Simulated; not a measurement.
# CH3GeSi at 2 levels of theory: results, times and hardware

CH3GeSi (SMILES [CH2]1[SiH]=[Ge+]1) has 6 atoms, and is taken here with a charge of +1 and with spin multiplicity 3, which need not be its ground state. A run at the r²SCAN-D4/def2-SVP level (79 basis functions) took 2.5 s, on 2 threads of an Arm Neoverse V2.

Neighbour distances include: Ge–Si 2.44 Å, Ge–C 2.11 Å, Si–C 1.91 Å, Si–H 1.47 Å. Single points, computed with an electronic-structure code. Settings: unrestricted. Each one ran with 2 threads of an Arm Neoverse V2.
- r²SCAN-D4 (def2-SVP, 79 functions; no search from other starts): 2.5 s; energy −2405.57160 hartree
- HF (STO-3G, 35 functions): 0.56 s; energy −2376.17728 hartree

No ratio is drawn from the two times, since the runs differ in settings.

The r²SCAN-D4/def2-SVP run was launched with `dft run input.yaml --threads 2 --pin off --max-ram 4350MiB --events-out events.jsonl --progress --plain --runs-dir runs`.

Each time is the wall time of a single run on a shared host, where other jobs can slow it. The times of the program are those of a development build of December 2026. Unless noted, its times include a search for a lower state from other starts. The results hold for the settings shown, and need not be converged.
